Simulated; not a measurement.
# Hf6PO16: results and run times by method

The system is a supercell of composition Hf6PO16 with a charge of −2 per cell. A run at the HSE06 level (23 atoms, 1×1×1 shifted k mesh) took 36 s, on 8 threads of an AMD EPYC 9R45 (Zen 5), building on an earlier run. Every run below took under a minute.

Cell: 23 atoms, edges of 7.471, 6.784 and 7.336 Å, angles of 63.8°, 65.7° and 61.7°, 12.35 Å³ per atom. Single points with forces, computed with an electronic-structure code. Settings: a 1×1×1 shifted k mesh; spin-polarised; total moment held. Each one ran with 8 threads of an AMD EPYC 9R45 (Zen 5).

| Method | Basis | Gap (eV) | Largest force (eV/Å) | Net moment (μB) | Wall time | Notes |
| --- | --- | --- | --- | --- | --- | --- |
| PBE | PAW (an earlier set), 550 eV | 0.21 | 0.021 | 1.00 | 4.1 s |  |
| r²SCAN | PAW (an earlier set), 500 eV | 0.35 | 0.591 | 1.00 | 6.6 s |  |
| HSE06 | PAW (an earlier set), 420 eV | 1.24 | 2.260 | 1.00 | 36 s | started from an earlier run; also populations, field gradients and analysis of states |

No ratio to PBE is drawn for r²SCAN or HSE06, since the runs differ in settings.

The HSE06 run was launched with `dft run input.yaml --threads 8 --pin off --max-ram 18841MiB --backend cpu --events-out ev --progress --plain --runs-dir out`.

Times are wall-clock times, each measured once on a shared host, where other jobs can slow it. The times of the program are those of a development build of December 2026. With spin, its times can include a search for a lower state. Gaps lie between the cell's highest filled and lowest empty level on the k mesh. The 1×1×1 mesh is coarse, and a denser one would cost more. The results hold for the settings shown, and need not be converged.
